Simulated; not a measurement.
# CH3NOSSi at 11 levels of theory: results, times and hardware

CH3NOSSi (SMILES N=C1S[SiH]1O) has 8 atoms, and is taken here as neutral and with spin multiplicity 1. A run at the CCSD(T)/def2-TZVPP level (219 basis functions) finished in 2.3 min, on 2 threads of an Arm Neoverse V1.

Neighbour distances include: Si–S 2.10 Å, C–S 1.83 Å, Si–O 1.63 Å, Si–C 1.83 Å. Single points, run with an electronic-structure code. Each one ran with 2 threads of an Arm Neoverse V1.

| Method | Basis | Energy (hartree) | Correlation energy (hartree) | HOMO–LUMO gap (eV) | Dipole (D) | Wall time | Notes |
| --- | --- | --- | --- | --- | --- | --- | --- |
| LDA | def2-TZVPP (219 functions) | −853.84413 | – | 3.51 | – | 1.8 s |  |
| revPBE-D4 | def2-TZVPP (219 functions) | −857.53953 | – | 3.64 | – | 3.1 s |  |
| B97M-V | def2-TZVPP (219 functions) | −857.49341 | – | 4.17 | – | 13 s |  |
| r²SCAN-D4 | def2-TZVPP (219 functions) | −857.56080 | – | 4.00 | 2.50 | 8.0 s | also forces |
| HSE06-D4 | def2-TZVPP (219 functions) | −857.23195 | – | 5.03 | – | 5.5 s |  |
| LC-ωPBE | def2-TZVPP (219 functions) | −857.37132 | – | 10.65 | – | 4.0 s |  |
| PBE0-D4 | def2-TZVPP (219 functions) | −857.25390 | – | 5.80 | – | 4.6 s |  |
| PBE-QIDH | def2-TZVPP (219 functions) | −857.04809 | – | – | – | 8.5 s | 13 frozen orbitals |
| MP2 | def2-QZVPP (401 functions) | −856.48484 | −0.95017 | – | – | 28 s | 13 frozen orbitals |
| RPA@PBE | def2-TZVPP (219 functions) | −856.84314 | −1.40227 | – | – | 8.5 s | 13 frozen orbitals |
| CCSD(T) | def2-TZVPP (219 functions) | −856.45789 | −0.95124 | – | – | 2.3 min | 13 frozen orbitals |

With matching settings and hardware, PBE-QIDH/def2-TZVPP took about 4.9 times as long as LDA/def2-TZVPP, RPA@PBE/def2-TZVPP about 4.9 times and CCSD(T)/def2-TZVPP about 80 times. No ratio to LDA/def2-TZVPP is drawn for r²SCAN-D4/def2-TZVPP or MP2/def2-QZVPP, since the runs differ in settings.

The CCSD(T)/def2-TZVPP run was launched with `dft run in.yaml --threads 2 --pin off --events-out ev --progress --plain --max-ram 4352MiB`.

Times are wall-clock times, each measured once on a host shared with other jobs, which makes it rough. The times of the program are those of a development build of December 2026. Unless noted, its times include a search for a lower state from other starts. The results hold for the settings shown, and need not be converged.
